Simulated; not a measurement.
The cost of calculations on C3H7GeN

C3H7GeN (SMILES C[CH]([GeH3])C#N) has 12 atoms, and is taken here as neutral and with spin multiplicity 1. A run at the CCSD(T)/def2-TZVPP level (270 basis functions) finished in 4.0 min, on 4 threads of an Arm Neoverse V2.

Neighbour distances include: Ge–C 1.99 Å, C–N 1.15 Å, C–C 1.45 to 1.53 Å, Ge–H 1.53 to 1.54 Å. Single points, computed with an electronic-structure code. Hardware for each run: 4 threads of an Arm Neoverse V2.

Method     Basis                       Energy (hartree)  Correlation energy (hartree)  HOMO–LUMO gap (eV)  Dipole (D)  Wall time  Notes
PBE-D4     def2-TZVPP (270 functions)  −2249.79075       –                             6.52                4.01        2.9 s      also forces
r²SCAN-D4  def2-TZVPP (270 functions)  −2250.21634       –                             7.09                4.13        4.7 s      also forces
B3LYP-D4   def2-TZVPP (270 functions)  −2250.39727       –                             8.11                4.09        4.6 s      also forces
PBE0-D4    def2-TZVPP (270 functions)  −2249.86129       –                             8.58                –           3.0 s
ωB97X-V    def2-TZVPP (270 functions)  −2250.08839       –                             12.82               –           7.5 s
B2PLYP     def2-TZVPP (270 functions)  −2249.81123       –                             –                   –           5.5 s      13 frozen orbitals
MP2        def2-QZVPP (527 functions)  −2248.85302       −1.25651                      –                   –           27 s       13 frozen orbitals
CCSD(T)    def2-TZVPP (270 functions)  −2248.57059       −1.02341                      –                   –           4.0 min    13 frozen orbitals

On like hardware and at like settings, r²SCAN-D4/def2-TZVPP took about 1.6 times as long as PBE-D4/def2-TZVPP, and B3LYP-D4/def2-TZVPP about 1.6 times. No ratio to PBE-D4/def2-TZVPP is drawn for the other higher levels, since the runs differ in settings.

The CCSD(T)/def2-TZVPP run was launched with:
    dft run in.yaml --threads 4 --pin off --events-out ev --progress --plain --max-ram 10444MiB

Each time is the wall time of a single run on a host shared with other jobs, which makes it rough. The times of the program are those of a development build of December 2026. Unless noted, its times include a search for a lower state from other starts. Results belong to these settings; their convergence is not shown here.
